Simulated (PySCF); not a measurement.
# RaN2O6 at 4 levels of theory: results, times and hardware

RaN2O6 has 9 atoms, and is taken here as neutral and with spin multiplicity 1. A run at the ωB97X level (152 basis functions) needed 8.1 s in PySCF, on 4 threads of an Arm Neoverse V2, building on an earlier run. Every run below took under ten seconds.

Neighbour distances: Ra–O 2.69 Å, Ra–N 3.14 Å, N–O 1.20 to 1.27 Å. Single points with forces, run with PySCF 2.14.0. Settings: Ra CRENBL with ECP78, O def2-SVP, N def2-SVP (152 functions); density fitting; started from an earlier run. Each run used 4 threads of an Arm Neoverse V2.
- revPBE: 5.6 s; energy −584.32661 hartree, HOMO–LUMO gap 3.26 eV
- TPSS: 8.6 s; energy −584.51335 hartree, HOMO–LUMO gap 3.67 eV
- HF: 3.5 s; energy −581.22795 hartree, HOMO–LUMO gap 12.54 eV
- ωB97X: 8.1 s; energy −584.28479 hartree, HOMO–LUMO gap 10.06 eV

No ratio to revPBE is drawn for TPSS or ωB97X, because of a start from an earlier run.

The ωB97X run was launched with `OMP_NUM_THREADS=4 python run.py`.

Each time is the wall time of a single run on a host shared with other jobs, which makes it rough. The results hold for the settings shown, and need not be converged.
